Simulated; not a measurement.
# Timings for C2H4Cl: PBE, CCSD(T) and more

C2H4Cl has 7 atoms, and is taken here as neutral and with spin multiplicity 2. A run at the CCSD(T)/def2-TZVPP level (160 basis functions) took 97 s, on 2 threads of an Arm Neoverse V1. Every run below took under five minutes.

Neighbour distances: C–Cl 1.79 to 1.92 Å, C–H 1.09 Å. No bond of normal length joins C2H3Cl and H, which come within 3.13 Å. Single points, computed with an electronic-structure code. Settings: def2-TZVPP (160 functions); unrestricted. Each run used 2 threads of an Arm Neoverse V1.

| Method | Energy (hartree) | Correlation energy (hartree) | Wall time | Notes |
| --- | --- | --- | --- | --- |
| PBE-D4 | −538.22532 | – | 9.5 s |  |
| r²SCAN-D4 | −538.44301 | – | 22 s |  |
| B3LYP-D4 | −538.54422 | – | 13 s |  |
| PBE0-D4 | −538.27107 | – | 14 s |  |
| ωB97M-V | −538.44199 | – | 43 s |  |
| CCSD(T) | −537.85106 | −0.53498 | 97 s | 7 frozen orbitals |

No ratio to PBE-D4 is drawn for the higher levels, because of different settings or searches for a lower state. ⟨S²⟩ of the unrestricted determinant reaches 1.78, against 0.75 for a pure spin state.

The CCSD(T) run was launched with `dft run in.yaml --threads 2 --pin off --events-out ev --progress --plain --max-ram 4352MiB`.

Each time is the wall time of a single run on a shared host, where other jobs can slow it. The times of the program are those of a development build of December 2026. Unless noted, its times include a search for a lower state from other starts. Results belong to these settings; their convergence is not shown here.
